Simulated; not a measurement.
# Timings for LiCl2: HF and PBE0

LiCl2 has 3 atoms, and is taken here as neutral and with spin multiplicity 2. A run at the PBE0-D4/def2-SVPD level (66 basis functions) finished in 2.8 s, on 1 thread of an Arm Neoverse V2. Every run below took under ten seconds.

Neighbour distances: Cl–Cl 1.86 Å, Li–Cl 2.52 Å. Single points with forces, run with an electronic-structure code. Settings: unrestricted. Each run used 1 thread of an Arm Neoverse V2.

| Method | Basis | Energy (hartree) | Dipole (D) | Wall time |
| --- | --- | --- | --- | --- |
| HF | def2-TZVPD (109 functions) | −926.39633 | 1.37 | 4.1 s |
| PBE0-D4 | def2-SVPD (66 functions) | −927.23552 | 4.86 | 2.8 s |

No cost ratio is given, since the runs differ in settings.

The PBE0-D4/def2-SVPD run was launched with `dft run input.yaml --threads 1 --pin off --max-ram 2560MiB --backend cpu --events-out ev --progress --plain --runs-dir out`.

Times are wall-clock times, each measured once on a host shared with other jobs, which makes it rough. The program was a development build of December 2026, and later builds may differ in speed. Unless noted, its times include a search for a lower state from other starts. The results hold for the settings shown, and need not be converged.
